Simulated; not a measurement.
# MoNH2O3: results and run times by method

MoNH2O3 has 7 atoms, and is taken here with a charge of −1 and with spin multiplicity 3, which need not be its ground state. A run at the PBE0-D4/def2-TZVPD level (215 basis functions) needed 18 s, on 4 threads of an Arm Neoverse V2. Every run below took under a minute.

Neighbour distances: Mo–O 1.74 Å, Mo–N 2.01 Å, N–H 1.02 Å. Single points, run with an electronic-structure code. Settings: def2-TZVPD (215 functions); unrestricted; no search from other starts; core potential. Each one ran with 4 threads of an Arm Neoverse V2.
- PBE-D4 (started from an earlier run): 14 s; energy −349.82621 hartree
- r²SCAN-D4 (started from an earlier run): 28 s; energy −349.96957 hartree
- PBE0-D4: 18 s; energy −349.73304 hartree

No ratio to PBE-D4 is drawn for r²SCAN-D4 or PBE0-D4, because of different settings or a start from an earlier run. The highest filled level lies above zero in at least one run, where the extra charge is then held only by the finite basis.

The PBE0-D4 run was launched with `dft run in.yaml --threads 4 --pin off --events-out ev --progress --plain --max-ram 3916MiB`.

Times are wall-clock times, each measured once on a host shared with other jobs, which makes it rough. The program was a development build of December 2026, and later builds may differ in speed. The results hold for the settings shown, and need not be converged.
